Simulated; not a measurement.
# How long does HSE06 take for Ba7BeSn8O24?

The system is a supercell of composition Ba7BeSn8O24 with a charge of +1 per cell. A run at the HSE06 level (40 atoms, 1×1×1 shifted k mesh) took 30 s, on one NVIDIA H100 GPU and 2 threads of an AMD EPYC 7R13 (Zen 3). Every run below took under a minute.

Cell: 40 atoms, edges of 8.244 Å, angles of 90°, 14.01 Å³ per atom. Single point with forces, populations and analysis of states, computed with an electronic-structure code. Settings: plane waves to 420 eV with PAW; a 1×1×1 shifted k mesh; spin-polarised; symmetry off. HSE06 took 30 s on one NVIDIA H100 GPU and 2 threads of an AMD EPYC 7R13 (Zen 3). Result: gap 0.48 eV, largest force 0.415 eV/Å, net moment 1.00 μB.

At one k point in this cell, the results of HSE06 may be off.

Starting cell: 40 atoms, edges of 8.244 Å, angles of 90°, 14.01 Å³ per atom. Its atoms' positions may differ from those above. Relaxation of the atoms, computed with an electronic-structure code. Further output: populations. Settings: plane waves to 420 eV with PAW; a 1×1×1 shifted k mesh; spin-polarised; symmetry off. PBEsol took 24 s on one NVIDIA H100 GPU and 2 threads of an AMD EPYC 7R13 (Zen 3). Result: gap 0.05 eV, net moment 1.00 μB.

The HSE06 run was launched with `dft run in.yaml --threads 2 --pin off --max-ram 19000MiB --runs-dir r --events-out ev --progress --plain --backend cuda --devices 0, --max-vram 18GiB`.

Times are wall-clock times, each measured once on a shared host, where other jobs can slow it. Other jobs may have used the GPU too. The times of the program are those of a development build of December 2026. With spin, its times can include a search for a lower state. Gaps lie between the cell's highest filled and lowest empty level on the k mesh. The 1×1×1 mesh is coarse, and a denser one would cost more. Results belong to these settings; their convergence is not shown here.
